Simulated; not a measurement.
# What HF and r²SCAN cost for C3H4BClN2

C3H4BClN2 (SMILES Bc1c[nH]c(Cl)n1) has 11 atoms, and is taken here as neutral and with spin multiplicity 1. A run at the r²SCAN-D4/def2-SVP level (122 basis functions) finished in 6.6 s, on 2 threads of an AMD EPYC (Zen 3). Every run below took under ten seconds.

Neighbour distances include: C–Cl 1.70 Å, C–N 1.29 to 1.38 Å, C–C 1.38 Å, B–C 1.53 Å. Single points, run with an electronic-structure code. Hardware for each run: 2 threads of an AMD EPYC (Zen 3).
- r²SCAN-D4 (def2-SVP, 122 functions; no search from other starts): 6.6 s; energy −710.75563 hartree, HOMO–LUMO gap 4.04 eV
- HF (STO-3G, 43 functions): 1.0 s; energy −700.94014 hartree

No cost ratio is given, since the runs differ in settings.

The r²SCAN-D4/def2-SVP run was launched with `dft run input.yaml --threads 2 --pin off --max-ram 5220MiB --events-out events.jsonl --progress --plain --runs-dir runs`.

Times are wall-clock times, each measured once on a shared host, where other jobs can slow it. The times of the program are those of a development build of December 2026. Unless noted, its times include a search for a lower state from other starts. Results belong to these settings; their convergence is not shown here.
